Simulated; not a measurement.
# Timings for CCl2SiSn: r²SCAN, CCSD(T) and more

CCl2SiSn (SMILES Cl[Si](Cl)[C]#[Sn+]) has 5 atoms, and is taken here with a charge of +1 and with spin multiplicity 2. A run at the CCSD(T)/def2-SVP level (94 basis functions) needed 22 s, on 2 threads of an Intel Xeon Platinum 8375C (Ice Lake).

Neighbour distances: Sn–C 2.05 Å, Si–Cl 2.01 Å, Si–C 1.73 Å. Single points, computed with an electronic-structure code. Settings: unrestricted; core potential. Each one ran with 2 threads of an Intel Xeon Platinum 8375C (Ice Lake).
- PBE0 (def2-TZVPD, 228 functions; also forces): 28 s; energy −1461.62810 hartree
- MP2 (def2-TZVPP, 207 functions; 20 frozen orbitals): 71 s; energy −1459.86187 hartree, correlation energy −0.87971 hartree
- CCSD(T) (def2-SVP, 94 functions; 20 frozen orbitals): 22 s; energy −1459.08910 hartree, correlation energy −0.58276 hartree

No ratio to PBE0/def2-TZVPD is drawn for MP2/def2-TZVPP or CCSD(T)/def2-SVP, since the runs differ in settings.

Another geometry was used too. Neighbour distances: Sn–C 2.09 Å, Si–Cl 1.96 Å, Si–C 1.81 Å. Single point, computed with an electronic-structure code. Settings: def2-SVP (94 functions); unrestricted; no search from other starts; core potential. r²SCAN-D4 took 2.6 s on 2 threads of an Intel Xeon Platinum 8375C (Ice Lake). Result: energy −1461.59262 hartree.

The CCSD(T)/def2-SVP run was launched with `dft run input.yaml --threads 2 --pin off --max-ram 4350MiB --events-out events.jsonl --progress --plain --runs-dir runs`.

Times are wall-clock times, each measured once on a shared host, where other jobs can slow it. The times of the program are those of a development build of December 2026. Unless noted, its times include a search for a lower state from other starts. The results hold for the settings shown, and need not be converged.
